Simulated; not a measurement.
# What r²SCAN and CCSD(T) cost for C5H9Ga

C5H9Ga has 15 atoms, and is taken here as neutral and with spin multiplicity 1. A run at the CCSD(T)/def2-SVP level (147 basis functions) needed 37 s, on 4 threads of an Arm Neoverse V1.

Neighbour distances: Ga–C 2.20 Å, C–C 1.37 to 1.54 Å, C–H 1.09 to 1.11 Å. Single points, computed with an electronic-structure code. Each one ran with 4 threads of an Arm Neoverse V1.
- MP2 (def2-TZVPP, 329 functions; 14 frozen orbitals): 12 s; energy −2118.92231 hartree, correlation energy −1.06342 hartree
- CCSD(T) (def2-SVP, 147 functions; 14 frozen orbitals): 37 s; energy −2118.38716 hartree, correlation energy −0.98850 hartree

No ratio is drawn from the two times, since the runs differ in settings.

Another geometry was used too. Neighbour distances: Ga–C 2.27 Å, C–C 1.37 to 1.53 Å, C–H 1.08 to 1.10 Å. Single point, run with an electronic-structure code. Settings: def2-SVP (147 functions); no search from other starts. r²SCAN-D4 took 2.4 s on 4 threads of an Arm Neoverse V1. Result: energy −2120.24822 hartree.

The CCSD(T)/def2-SVP run was launched with `dft run input.yaml --threads 4 --pin off --max-ram 7830MiB --events-out events.jsonl --progress --plain --runs-dir runs`.

Times are wall-clock times, each measured once on a host shared with other jobs, which makes it rough. The times of the program are those of a development build of December 2026. Unless noted, its times include a search for a lower state from other starts. The results hold for the settings shown, and need not be converged.
